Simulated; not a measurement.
# The cost of calculations on CuSi6

CuSi6 has 7 atoms, and is taken here with a charge of +1 and with spin multiplicity 3, which need not be its ground state. A run at the PBE0-D4/def2-TZVP level (267 basis functions) took 31 s, on 4 threads of an Arm Neoverse V2. Every run below took under a minute.

Neighbour distances: Cu–Si 2.33 to 2.61 Å, Si–Si 2.36 to 2.59 Å. Single points, computed with an electronic-structure code. Settings: def2-TZVP (267 functions); unrestricted; no search from other starts. Each run used 4 threads of an Arm Neoverse V2.

| Method | Energy (hartree) | Wall time | Notes |
| --- | --- | --- | --- |
| PBE-D4 | −3376.17104 | 30 s | started from an earlier run |
| r²SCAN-D4 | −3377.07808 | 37 s | started from an earlier run |
| PBE0-D4 | −3376.28862 | 31 s |  |

No ratio to PBE-D4 is drawn for r²SCAN-D4 or PBE0-D4, because of different settings or a start from an earlier run.

The PBE0-D4 run was launched with `dft run in.yaml --threads 4 --pin off --events-out ev --progress --plain --max-ram 4787MiB`.

Times are wall-clock times, each measured once on a shared host, where other jobs can slow it. The times of the program are those of a development build of December 2026. The results hold for the settings shown, and need not be converged.
